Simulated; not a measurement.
# The cost of calculations on CH5BGe

CH5BGe has 8 atoms, and is taken here with a charge of +1 and with spin multiplicity 2. A run at the r²SCAN-D4/def2-SVP level (85 basis functions) finished in 1.4 s, on 2 threads of an Intel Xeon 6975P-C (Granite Rapids). Every run below took under ten seconds.

Neighbour distances: B–Ge 2.03 Å, B–C 1.92 Å, C–H 1.09 to 1.16 Å, B–H 1.17 to 1.34 Å. Single points, computed with an electronic-structure code. Settings: unrestricted. Each run used 2 threads of an Intel Xeon 6975P-C (Granite Rapids).

| Method | Basis | Energy (hartree) | Wall time | Notes |
| --- | --- | --- | --- | --- |
| r²SCAN-D4 | def2-SVP (85 functions) | −2142.20885 | 1.4 s | no search from other starts |
| HF | STO-3G (33 functions) | −2116.07687 | 0.38 s |  |

No ratio is drawn from the two times, since the runs differ in settings.

The r²SCAN-D4/def2-SVP run was launched with `dft run input.yaml --threads 2 --pin off --max-ram 4350MiB --events-out events.jsonl --progress --plain --runs-dir runs`.

Times are wall-clock times, each measured once on a shared host, where other jobs can slow it. The times of the program are those of a development build of December 2026. Unless noted, its times include a search for a lower state from other starts. Results belong to these settings; their convergence is not shown here.
